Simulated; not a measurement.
# The cost of calculations on C7H9F

C7H9F (SMILES FC1CC2C=CC1C2) has 17 atoms, and is taken here as neutral and with spin multiplicity 1. A run at the CCSD(T)/def2-SVP level (157 basis functions) needed 51 s, on 4 threads of an Arm Neoverse V1. Every run below took under a minute.

Neighbour distances: C–F 1.39 Å, C–C 1.34 to 1.57 Å, C–H 1.09 to 1.10 Å. Single points, computed with an electronic-structure code. Hardware for each run: 4 threads of an Arm Neoverse V1.

| Method | Basis | Energy (hartree) | Correlation energy (hartree) | Wall time | Notes |
| --- | --- | --- | --- | --- | --- |
| MP2 | def2-TZVPP (374 functions) | −371.25743 | −1.40352 | 14 s | 8 frozen orbitals |
| CCSD(T) | def2-SVP (157 functions) | −370.67846 | −1.24139 | 51 s | 8 frozen orbitals |

No cost ratio is given, since the runs differ in settings.

Another geometry was used too. Neighbour distances: C–F 1.38 Å, C–C 1.33 to 1.55 Å, C–H 1.07 to 1.10 Å. Single point, run with an electronic-structure code. Settings: def2-SVP (157 functions); no search from other starts. r²SCAN-D4 took 2.5 s on 4 threads of an Arm Neoverse V1. Result: energy −371.48719 hartree.

The CCSD(T)/def2-SVP run was launched with `dft run input.yaml --threads 4 --pin off --max-ram 7830MiB --events-out events.jsonl --progress --plain --runs-dir runs`.

Each time is the wall time of a single run on a host shared with other jobs, which makes it rough. The program was a development build of December 2026, and later builds may differ in speed. Unless noted, its times include a search for a lower state from other starts. Results belong to these settings; their convergence is not shown here.
